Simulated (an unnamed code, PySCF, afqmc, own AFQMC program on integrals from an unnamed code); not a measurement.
# AlH4 at 16 levels of theory: results, times and hardware

AlH4 has 5 atoms, and is taken here with a charge of −1 and with spin multiplicity 1. A run at the CCSDT(Q)/aug-cc-pVTZ level (142 basis functions) needed 12 s in the unnamed code, on one NVIDIA H100 GPU and 2 threads of an AMD EPYC 7R13 (Zen 3).

Neighbour distances: Al–H 1.65 Å. Single points, run with the unnamed code.

| Method | Basis | Energy (hartree) | Correlation energy (hartree) | HOMO–LUMO gap (eV) | Wall time | Hardware | Notes |
| --- | --- | --- | --- | --- | --- | --- | --- |
| PBE | aug-cc-pVTZ (142 functions) | −244.69854 | – | 3.98 | 3.6 s | 1 × NVIDIA H100 + 2 threads, AMD EPYC 7R13 (Zen 3) |  |
| r²SCAN | aug-cc-pVTZ (142 functions) | −244.82101 | – | – | 4.5 s | 1 × NVIDIA H100 + 2 threads, AMD EPYC 7R13 (Zen 3) | also forces |
| HF | aug-cc-pVTZ (142 functions) | −244.24867 | – | – | 0.85 s | 1 thread, AMD EPYC 7R13 (Zen 3) | unrestricted |
| B3LYP | aug-cc-pVTZ (142 functions) | −244.88804 | – | – | 6.0 s | 1 × NVIDIA H100 + 2 threads, AMD EPYC 7R13 (Zen 3) |  |
| BHLYP | aug-cc-pVTZ (142 functions) | −244.85031 | – | – | 5.5 s | 1 × NVIDIA H100 + 2 threads, AMD EPYC 7R13 (Zen 3) |  |
| ωB97M-V | aug-cc-pVTZ (142 functions) | −244.81631 | – | 7.62 | 8.5 s | 1 × NVIDIA H100 + 2 threads, AMD EPYC 7R13 (Zen 3) | also forces |
| B2PLYP | aug-cc-pVTZ (142 functions) | −244.72821 | – | – | 9.5 s | 1 × NVIDIA H100 + 2 threads, AMD EPYC 7R13 (Zen 3) | 5 frozen orbitals |
| RPA@PBE | aug-cc-pVTZ (142 functions) | −244.53566 | −0.30329 | – | 7.5 s | 1 × NVIDIA H100 + 2 threads, AMD EPYC 7R13 (Zen 3) | 5 frozen orbitals |
| CCSD(T) | aug-cc-pVTZ (142 functions) | −244.41403 | −0.16535 | – | 12 s | 1 × NVIDIA H100 + 2 threads, AMD EPYC 7R13 (Zen 3) | 5 frozen orbitals; also forces |
| CCSD(T) | def2-QZVPPD (208 functions) | −244.42304 | −0.16903 | – | 14 s | 1 thread, AMD EPYC 7R43 (Zen 3) | 5 frozen orbitals |
| BCCD(T) | aug-cc-pVTZ (142 functions) | −244.41405 | −0.16537 | – | 7.5 s | 1 × NVIDIA H100 + 2 threads, AMD EPYC 7R13 (Zen 3) | 5 frozen orbitals |
| CCSDT(Q) | aug-cc-pVTZ (142 functions) | −244.41484 | −0.16616 | – | 12 s | 1 × NVIDIA H100 + 2 threads, AMD EPYC 7R13 (Zen 3) | 5 frozen orbitals |
| CCSDTQ | aug-cc-pVDZ (63 functions) | −244.38326 | −0.14909 | – | 25 s | 1 × NVIDIA H100 + 2 threads, AMD EPYC 7R13 (Zen 3) | 5 frozen orbitals |

No ratio to PBE/aug-cc-pVTZ is drawn for the higher levels, because of different hardware or settings or a GPU on a shared host. CCSDT(Q)/aug-cc-pVTZ lies 0.81 millihartree below CCSD(T)/aug-cc-pVTZ.

Another geometry was used too. Neighbour distances: Al–H 1.63 Å. Single points, computed with the unnamed code. Settings: 3-21G (21 functions). Hardware for each run: 1 thread of an Arm Neoverse V1.

| Method | Energy (hartree) | Correlation energy (hartree) | Wall time | Notes |
| --- | --- | --- | --- | --- |
| PBE | −243.31610 | – | 0.85 s |  |
| MP2 | −242.92984 | −0.05357 | 0.12 s | 5 frozen orbitals |
| full CI | −242.95236 | – | 11 s | 5 frozen orbitals |

No ratio to PBE is drawn for MP2 or full CI, because of a very short run.

Neighbour distances: Al–H 1.65 Å. Single point, run with afqmc (an in-house AFQMC program). Settings: aug-cc-pVDZ (63 functions); 8 correlated electrons; integrals made beforehand. AFQMC/HF (phaseless, with the HF trial state; statistical error 0.97 millihartree) result: energy −244.38295 hartree.

Neighbour distances: Al–H 1.63 Å. Single points, run with PySCF 2.14.0. Settings: STO-3G (13 functions). Hardware for each run: 1 thread of an Arm Neoverse V2.

| Method | Energy (hartree) | Correlation energy (hartree) | HOMO–LUMO gap (eV) | Notes |
| --- | --- | --- | --- | --- |
| PBE | −241.58259 | – | 12.30 |  |
| r²SCAN | −241.71788 | – | 13.11 |  |
| B3LYP | −241.76840 | – | 14.44 |  |
| B2PLYP | −241.58812 | – | – | 5 frozen orbitals |
| MP2 | −241.18803 | −0.04095 | – | 5 frozen orbitals |
| CISD | −241.20527 | −0.05819 | – | 5 frozen orbitals |
| CCSD(T) | −241.20725 | −0.06016 | – | 5 frozen orbitals |
| CCSDTQ | −241.20735 | −0.06026 | – | 5 frozen orbitals |

No ratio to PBE is drawn for the higher levels, because of a very short run. The highest filled level lies above zero in at least one run, where the extra charge is then held only by the finite basis. CCSDTQ lies 0.10 millihartree below CCSD(T).

The CCSDT(Q)/aug-cc-pVTZ run was launched with `dft run in.yaml --threads 2 --pin off --events-out ev --progress --plain --max-ram 24576MiB --backend cuda --devices 0, --max-vram 18GiB`.

Each time is the wall time of a single run on a shared host, where other jobs can slow it. Other jobs may have used the GPU too. The times of the unnamed code are those of a development build of December 2026. Unless noted, its times include a search for a lower state from other starts. The results hold for the settings shown, and need not be converged.
